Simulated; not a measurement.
# The cost of calculations on CH3Mo

CH3Mo has 5 atoms, and is taken here with a charge of +1 and with spin multiplicity 9, which need not be its ground state. A run at the RPA@PBE/def2-SVP level (60 basis functions) finished in 11 s, on 1 thread of an AMD EPYC 7R13 (Zen 3). Every run below took under a minute.

Neighbour distances: Mo–C 2.50 Å, C–H 1.09 Å. Single points, run with an electronic-structure code. Settings: def2-SVP (60 functions); unrestricted; core potential. Each one ran with 1 thread of an AMD EPYC 7R13 (Zen 3).

| Method | Energy (hartree) | Correlation energy (hartree) | Wall time | Notes |
| --- | --- | --- | --- | --- |
| LDA | −106.73803 | – | 4.2 s |  |
| PBE | −107.25578 | – | 8.0 s |  |
| r²SCAN | −107.32405 | – | 14 s |  |
| HF | −106.50622 | – | 2.2 s |  |
| B3LYP | −107.31343 | – | 6.5 s |  |
| PBE0 | −107.24396 | – | 6.5 s |  |
| ωB97M-V | −107.16568 | – | 31 s |  |
| B2PLYP | −107.05249 | – | 31 s | 5 frozen orbitals |
| RPA@PBE | −106.83725 | −0.34971 | 11 s | 5 frozen orbitals |

No ratio to PBE is drawn for the higher levels, because of searches for a lower state.

The RPA@PBE run was launched with `dft run in.yaml --threads 1 --pin off --events-out ev --progress --plain --max-ram 4096MiB --backend cpu`.

Times are wall-clock times, each measured once on a host shared with other jobs, which makes it rough. The times of the program are those of a development build of December 2026. Unless noted, its times include a search for a lower state from other starts. The results hold for the settings shown, and need not be converged.
